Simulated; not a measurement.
# CH4SbSi: results and run times by method

CH4SbSi (SMILES [CH3][SbH]#[Si]) has 7 atoms, and is taken here as neutral and with spin multiplicity 2. A run at the r²SCAN-D4/def2-SVP level (78 basis functions) took 6.0 s, on 1 thread of an Intel Xeon Platinum 8259CL (Cascade Lake). Every run below took under ten seconds.

Neighbour distances: Si–Sb 2.60 Å, C–Sb 2.16 Å, Sb–H 1.73 Å, C–H 1.08 Å. Single points, run with an electronic-structure code. Settings: unrestricted. Each run used 1 thread of an Intel Xeon Platinum 8259CL (Cascade Lake).

| Method | Basis | Energy (hartree) | Wall time | Notes |
| --- | --- | --- | --- | --- |
| r²SCAN-D4 | def2-SVP (78 functions) | −570.07730 | 6.0 s | no search from other starts; core potential |
| HF | STO-3G (45 functions) | −6576.62434 | 3.9 s |  |

No ratio is drawn from the two times, since the runs differ in settings.

The r²SCAN-D4/def2-SVP run was launched with `dft run input.yaml --threads 1 --pin off --max-ram 2610MiB --events-out events.jsonl --progress --plain --runs-dir runs`.

Times are wall-clock times, each measured once on a host shared with other jobs, which makes it rough. The times of the program are those of a development build of December 2026. Unless noted, its times include a search for a lower state from other starts. The results hold for the settings shown, and need not be converged.
